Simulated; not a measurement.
# Timings for Mg32Te31Cl: PBEsol and HSE06

The system is a supercell of composition Mg32Te31Cl with a charge of −1 per cell. A run at the HSE06 level (64 atoms, 1×1×1 shifted k mesh) finished in 68 s, on one NVIDIA GB300 GPU and 8 threads of an Arm Neoverse V2. Every run below took under five minutes.

Cell: 64 atoms, edges of 12.878 Å, angles of 90°, 33.37 Å³ per atom. Single point with forces, populations and analysis of states, computed with an electronic-structure code. Settings: plane waves to 420 eV with PAW; a 1×1×1 shifted k mesh; no spin polarisation; symmetry off. HSE06 took 68 s on one NVIDIA GB300 GPU and 8 threads of an Arm Neoverse V2. Result: gap 1.79 eV, largest force 0.114 eV/Å.

Starting cell: 64 atoms, edges of 12.878 Å, angles of 90°, 33.37 Å³ per atom. Its atoms' positions may differ from those above. Relaxation of the atoms, run with an electronic-structure code. Further output: populations. Settings: plane waves to 420 eV with PAW; a 1×1×1 shifted k mesh; no spin polarisation; symmetry off. PBEsol took 46 s on one NVIDIA GB300 GPU and 8 threads of an Arm Neoverse V2. Result: gap 1.24 eV.

The HSE06 run was launched with `dft run in.yaml --threads 8 --pin off --max-ram 118750MiB --runs-dir r --events-out ev --progress --plain --backend cuda --devices 0,`.

Times are wall-clock times, each measured once on a host shared with other jobs, which makes it rough. Other jobs may have used the GPU too. The times of the program are those of a development build of December 2026. Gaps lie between the cell's highest filled and lowest empty level on the k mesh. Results belong to these settings; their convergence is not shown here.
